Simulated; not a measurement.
# How long does RPA@PBE take for W2?

W2 has 2 atoms, and is taken here with a charge of +1 and with spin multiplicity 2. A run at the RPA@PBE/def2-SVP level (64 basis functions) took 68 s, on 1 thread of an Intel Xeon at 2.5 GHz.

Neighbour distances: W–W 1.99 Å. Single points, computed with an electronic-structure code. Settings: def2-SVP (64 functions); unrestricted; core potential. Each one ran with 1 thread of an Intel Xeon at 2.5 GHz.

| Method | Energy (hartree) | Correlation energy (hartree) | Wall time | Notes |
| --- | --- | --- | --- | --- |
| PBE | −133.83111 | – | 58 s |  |
| r²SCAN | −133.79690 | – | 1.9 min |  |
| HF | −132.36408 | – | 28 s |  |
| B3LYP | −133.77419 | – | 25 s |  |
| PBE0 | −133.70199 | – | 65 s |  |
| ωB97M-V | −133.51039 | – | 3.6 min |  |
| PBE-QIDH | −133.29288 | – | 53 s | 8 frozen orbitals |
| RPA@PBE | −132.80035 | −0.58012 | 68 s | 8 frozen orbitals |

No ratio to PBE is drawn for the higher levels, because of searches for a lower state. ⟨S²⟩ of the unrestricted determinant reaches 3.01, against 0.75 for a pure spin state.

The RPA@PBE run was launched with `dft run in.yaml --threads 1 --pin off --events-out ev --progress --plain --max-ram 2393MiB`.

Each time is the wall time of a single run on a shared host, where other jobs can slow it. The program was a development build of December 2026, and later builds may differ in speed. Unless noted, its times include a search for a lower state from other starts. The results hold for the settings shown, and need not be converged.
